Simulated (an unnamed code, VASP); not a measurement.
# What HSE06 cost for Al11Si5C5N11

The system is a periodic cell of composition Al11Si5C5N11. A run at the HSE06 level (96 atoms, 1×1×1 k mesh) took 30 s in the unnamed code, on one NVIDIA GB300 GPU and 8 threads of an Arm Neoverse V2.

Cell: 96 atoms, space group P1, edges of 9.407, 10.920 and 9.996 Å, angles of 90°, 10.70 Å³ per atom. Single points with forces, populations and analysis of states, run with the unnamed code. Settings: a 1×1×1 k mesh; no spin polarisation. Hardware for each run: one NVIDIA GB300 GPU and 8 threads of an Arm Neoverse V2.

| Method | Basis | Gap (eV) | Largest force (eV/Å) | Wall time |
| --- | --- | --- | --- | --- |
| r²SCAN | PAW, 500 eV | 0.06 | 0.332 | 6.7 s |
| HSE06 | PAW, 420 eV | 0.54 | 0.401 | 30 s |

No ratio is drawn from the two times, since the runs differ in settings.

The cell is the same as above. Single points with forces and stress, run with VASP 6.6.1. Settings: plane waves to 520 eV with PAW (Al, C, N, Si); no spin polarisation.

| Method | k mesh | Gap (eV) | Pressure (GPa) | Largest force (eV/Å) | Hardware | Notes |
| --- | --- | --- | --- | --- | --- | --- |
| PBEsol | 1×1×1 shifted | 0.47 | 0.1 | 0.085 | 1 MPI rank, Intel Xeon Platinum 8259CL (Cascade Lake) | symmetry off |
| r²SCAN | 1×1×1 | – | −1.1 | 0.304 | 1 MPI rank, AMD EPYC 7R13 (Zen 3) | also fields on a grid |

Each step of the r²SCAN (VASP) run was launched with `mpirun -np 1 vasp_gam > vasp.out`.

Each time is the wall time of a single run on a shared host, where other jobs can slow it. Other jobs may have used the GPU too. The unnamed code was a development build of December 2026, and later builds may differ in speed. Gaps are read on the k mesh, which can miss the band edges. The results hold for the settings shown, and need not be converged.
